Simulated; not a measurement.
# C2HBrCl2: results and run times by method

C2HBrCl2 has 6 atoms, and is taken here with a charge of −1 and with spin multiplicity 2. A run at the revPBE0-D3(BJ)/x2c-TZVPPall level (208 basis functions) took 10 s, on 4 threads of an Arm Neoverse V2. Every run below took under five minutes.

Neighbour distances: C–Br 1.94 Å, C–Cl 1.63 to 1.73 Å, C–C 1.44 Å, C–H 0.90 Å. The geometry need not be a minimum. Single point with forces, run with an electronic-structure code. Settings: x2c-TZVPPall (208 functions); unrestricted. revPBE0-D3(BJ) took 10 s on 4 threads of an Arm Neoverse V2. Result: energy −3605.99589 hartree.

Another geometry was used too. Neighbour distances: C–Br 1.79 Å, C–Cl 1.63 to 1.65 Å, C–C 1.27 Å, C–H 1.04 Å. The geometry need not be a minimum. Single point, computed with an electronic-structure code. Settings: aug-pcseg-2 (274 functions); unrestricted. revPBE-D3(BJ)-ATM took 70 s on 4 threads of an Arm Neoverse V2. Result: energy −3571.04121 hartree.

The revPBE0-D3(BJ)/x2c-TZVPPall run was launched with `dft run in.yaml --threads 4 --pin off --events-out ev --progress --plain --max-ram 10444MiB`.

Each time is the wall time of a single run on a host shared with other jobs, which makes it rough. The times of the program are those of a development build of December 2026. Unless noted, its times include a search for a lower state from other starts. The results hold for the settings shown, and need not be converged.
